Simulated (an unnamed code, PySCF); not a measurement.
# C5H2FNO: results and run times by method

C5H2FNO (SMILES N#Cc1coc(F)c1) has 10 atoms, and is taken here as neutral and with spin multiplicity 1. A run at the CCSD(T)/def2-SVP level (122 basis functions) finished in 20 s in the unnamed code, on 2 threads of an Intel Xeon Platinum 8488C (Sapphire Rapids).

Neighbour distances include: C–F 1.32 Å, C–O 1.34 Å, C–N 1.15 Å, C–C 1.35 to 1.43 Å. NMR calculations, run with PySCF 2.14.0 (with in-house routines). Settings: density fitting. Each one ran with 1 thread of an Arm Neoverse V2.
- KT3 (6-31G*, 116 functions; also field gradients and a triplet excitation): mean C shielding 87.9 ppm, mean H shielding 26.44 ppm, HOMO–LUMO gap 4.29 eV
- B3LYP (pcseg-1, 122 functions): mean C shielding 69.2 ppm, mean H shielding 25.33 ppm, HOMO–LUMO gap 5.85 eV
- PBE0 (pcSseg-1, 146 functions; also field gradients): mean C shielding 60.5 ppm, mean H shielding 24.99 ppm, HOMO–LUMO gap 6.26 eV

No ratio to KT3/6-31G* is drawn for B3LYP/pcseg-1 or PBE0/pcSseg-1, since the runs differ in settings.

Another geometry was used too. Neighbour distances include: C–F 1.31 Å, C–O 1.34 to 1.36 Å, C–N 1.16 Å, C–C 1.36 to 1.45 Å. Single points, run with the unnamed code. Each run used 2 threads of an Intel Xeon Platinum 8488C (Sapphire Rapids).
- MP2 (def2-TZVPP, 276 functions; 8 frozen orbitals): 9.6 s; energy −420.79394 hartree, correlation energy −1.42603 hartree
- CCSD(T) (def2-SVP, 122 functions; 8 frozen orbitals): 20 s; energy −420.09206 hartree, correlation energy −1.21717 hartree

No ratio is drawn from the two times, since the runs differ in settings.

Neighbour distances include: C–F 1.32 Å, C–O 1.34 Å, C–N 1.15 Å, C–C 1.35 to 1.43 Å. Single point, computed with the unnamed code. Settings: def2-SVP (122 functions); no search from other starts. r²SCAN-D4 took 1.6 s on 2 threads of an Intel Xeon Platinum 8488C (Sapphire Rapids). Result: energy −420.96414 hartree.

The CCSD(T)/def2-SVP run was launched with `dft run input.yaml --threads 2 --pin off --max-ram 4350MiB --events-out events.jsonl --progress --plain --runs-dir runs`.

Times are wall-clock times, each measured once on a shared host, where other jobs can slow it. The unnamed code was a development build of December 2026, and later builds may differ in speed. Unless noted, its times include a search for a lower state from other starts. The results hold for the settings shown, and need not be converged.
